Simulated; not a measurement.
# CH6SSi2: results and run times by method

CH6SSi2 has 10 atoms, and is taken here with a charge of +1 and with spin multiplicity 2. A run at the CCSD(T)/cc-pVDZ level (98 basis functions) finished in 98 s, on 1 thread of an Arm Neoverse V1. Every run below took under five minutes.

Neighbour distances include: Si–S 2.10 Å, Si–Si 2.33 Å, C–S 1.85 Å, Si–C 1.85 Å. Single points, run with an electronic-structure code. Settings: cc-pVDZ (98 functions); unrestricted. Each run used 1 thread of an Arm Neoverse V1.

| Method | Energy (hartree) | Correlation energy (hartree) | Wall time | Notes |
| --- | --- | --- | --- | --- |
| BLYP | −1018.51350 | – | 20 s |  |
| PBE | −1018.02725 | – | 20 s |  |
| r²SCAN | −1018.45100 | – | 42 s |  |
| HF | −1016.45543 | – | 10 s |  |
| B3LYP | −1018.61113 | – | 29 s |  |
| PBE0 | −1018.12552 | – | 32 s |  |
| MP2 | −1016.89037 | −0.43494 | 9.3 s | 16 frozen orbitals |
| CCSD(T) | −1016.97382 | −0.51839 | 98 s | 16 frozen orbitals |

No ratio to PBE is drawn for the higher levels, because of different settings or searches for a lower state. MP2 gives 84 % of the correlation energy of CCSD(T).

The CCSD(T) run was launched with `dft run job.yaml --threads 1 --pin off --max-ram 2610MiB --events-out events.jsonl --progress --plain --runs-dir runs`.

Times are wall-clock times, each measured once on a shared host, where other jobs can slow it. The program was a development build of December 2026, and later builds may differ in speed. Unless noted, its times include a search for a lower state from other starts. Results belong to these settings; their convergence is not shown here.
